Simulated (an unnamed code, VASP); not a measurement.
# What PBE and r²SCAN cost for NaCoF3

The system is a crystal of composition NaCoF3. A run at the r²SCAN level (10 atoms, 9×9×4 k mesh) needed 31 min in VASP, with 1 MPI rank on an AMD EPYC (Zen 5).

Starting cell: 10 atoms, space group Cmcm, edges of 5.181, 5.181 and 7.436 Å, angles of 90°, 90° and 145.8°, 11.21 Å³ per atom. Relaxation of cell and atoms, computed with the unnamed code. Further output: populations. Settings: plane waves to 420 eV with PAW; a 6×6×4 k mesh; spin-polarised; PBE. Result: relaxed volume 11.93 Å³/atom, gap 0.65 eV.

Another cell: 10 atoms, space group Cmcm, edges of 3.122, 5.313 and 7.421 Å, angles of 90°, 90° and 72.9°, 11.77 Å³ per atom. Single point with forces and stress, run with VASP 6.6.1. Settings: plane waves to 660 eV with PAW (Co, F, Na_pv); a 9×9×4 k mesh; no spin polarisation. r²SCAN took 31 min with 1 MPI rank on an AMD EPYC (Zen 5). Result: no gap, pressure −9.4 GPa, largest force 0.802 eV/Å.

The forces show that the atoms are well away from equilibrium. The time of r²SCAN includes a first step with PBE, which took 8.0 min.

Each step of the r²SCAN run was launched with `mpirun -np 1 vasp_std > vasp.out`.

Times are wall-clock times, each measured once on a host shared with other jobs, which makes it rough. Gaps are read on the k mesh, which can miss the band edges. Results belong to these settings; their convergence is not shown here.
